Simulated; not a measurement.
# The cost of calculations on ZnNH4

ZnNH4 has 6 atoms, and is taken here with a charge of +1 and with spin multiplicity 1. A run at the CCSD(T)/def2-TZVPP level (151 basis functions) finished in 5.5 s, on 2 threads of an AMD EPYC 9R14 (Zen 4). Every run below took under ten seconds.

Neighbour distances: N–H 1.02 to 1.05 Å. No bond of normal length joins NH4 and Zn, which come within 2.45 Å. Single points, computed with an electronic-structure code. Settings: def2-TZVPP (151 functions). Hardware for each run: 2 threads of an AMD EPYC 9R14 (Zen 4).
- PBE-D4: 0.80 s; energy −1835.99418 hartree
- r²SCAN-D4: 1.5 s; energy −1836.27529 hartree
- B3LYP-D4: 1.2 s; energy −1836.39389 hartree
- PBE0-D4: 1.1 s; energy −1836.01508 hartree, HOMO–LUMO gap 5.31 eV
- ωB97M-V: 3.1 s; energy −1836.19579 hartree
- CCSD(T) (10 frozen orbitals): 5.5 s; energy −1835.09639 hartree, correlation energy −0.71804 hartree

With matching settings and hardware, ωB97M-V took about 2.0 times as long as r²SCAN-D4, and CCSD(T) about 3.7 times.

The CCSD(T) run was launched with `dft run in.yaml --threads 2 --pin off --events-out ev --progress --plain --max-ram 4352MiB`.

Each time is the wall time of a single run on a host shared with other jobs, which makes it rough. The times of the program are those of a development build of December 2026. Unless noted, its times include a search for a lower state from other starts. The results hold for the settings shown, and need not be converged.
